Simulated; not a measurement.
How long does CCSD(T) take for Al6H6?

Al6H6 has 12 atoms, and is taken here with a charge of −1 and with spin multiplicity 2. A run at the CCSD(T)/def2-SVPD level (192 basis functions) finished in 1.9 min, on 4 threads of an Arm Neoverse V2, building on an earlier run. Every run below took under five minutes.

Neighbour distances: Al–Al 2.46 to 2.85 Å, Al–H 1.61 to 1.80 Å. Single points, run with an electronic-structure code. Settings: unrestricted; no search from other starts; started from an earlier run. Hardware for each run: 4 threads of an Arm Neoverse V2.

Method     Basis                       Energy (hartree)  Correlation energy (hartree)  Wall time  Notes
BLYP-D4    def2-TZVPD (312 functions)  −1458.29773       –                             15 s
PBE-D4     def2-TZVPD (312 functions)  −1457.49420       –                             16 s       also forces
r²SCAN-D4  def2-TZVPD (312 functions)  −1458.13942       –                             31 s
HF         def2-TZVPD (312 functions)  −1455.01785       –                             83 s
PBE0-D4    def2-TZVPD (312 functions)  −1457.62581       –                             37 s
MP2        def2-TZVPD (312 functions)  −1455.52480       −0.50694                      32 s       30 frozen orbitals
CCSD(T)    def2-SVPD (192 functions)   −1455.07471       −0.55347                      1.9 min    30 frozen orbitals

No ratio to PBE-D4/def2-TZVPD is drawn for the higher levels, since the runs differ in settings. ⟨S²⟩ of the unrestricted determinant reaches 0.90, against 0.75 for a pure spin state.

The CCSD(T)/def2-SVPD run was launched with:
    dft run in.yaml --threads 4 --pin off --events-out ev --progress --plain --max-ram 4787MiB

Times are wall-clock times, each measured once on a host shared with other jobs, which makes it rough. The times of the program are those of a development build of December 2026. The results hold for the settings shown, and need not be converged.
